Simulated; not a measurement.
# What HF and r²SCAN cost for Sn2H4O

Sn2H4O (SMILES [OH][SnH]=[SnH2]) has 7 atoms, and is taken here as neutral and with spin multiplicity 1. A run at the r²SCAN-D4/def2-SVP level (86 basis functions) needed 1.3 s, on 2 threads of an Arm Neoverse V2.

Neighbour distances: Sn–Sn 2.81 Å, Sn–O 1.99 Å, Sn–H 1.79 to 1.89 Å, O–H 0.95 Å. Single points, computed with an electronic-structure code. Each one ran with 2 threads of an Arm Neoverse V2.

| Method | Basis | Energy (hartree) | Wall time | Notes |
| --- | --- | --- | --- | --- |
| r²SCAN-D4 | def2-SVP (86 functions) | −506.24659 | 1.3 s | no search from other starts; core potential |
| HF | STO-3G (63 functions) | −12002.64442 | 0.64 s |  |

No cost ratio is given, since the runs differ in settings.

The r²SCAN-D4/def2-SVP run was launched with `dft run input.yaml --threads 2 --pin off --max-ram 4350MiB --events-out events.jsonl --progress --plain --runs-dir runs`.

Each time is the wall time of a single run on a host shared with other jobs, which makes it rough. The program was a development build of December 2026, and later builds may differ in speed. Unless noted, its times include a search for a lower state from other starts. Results belong to these settings; their convergence is not shown here.
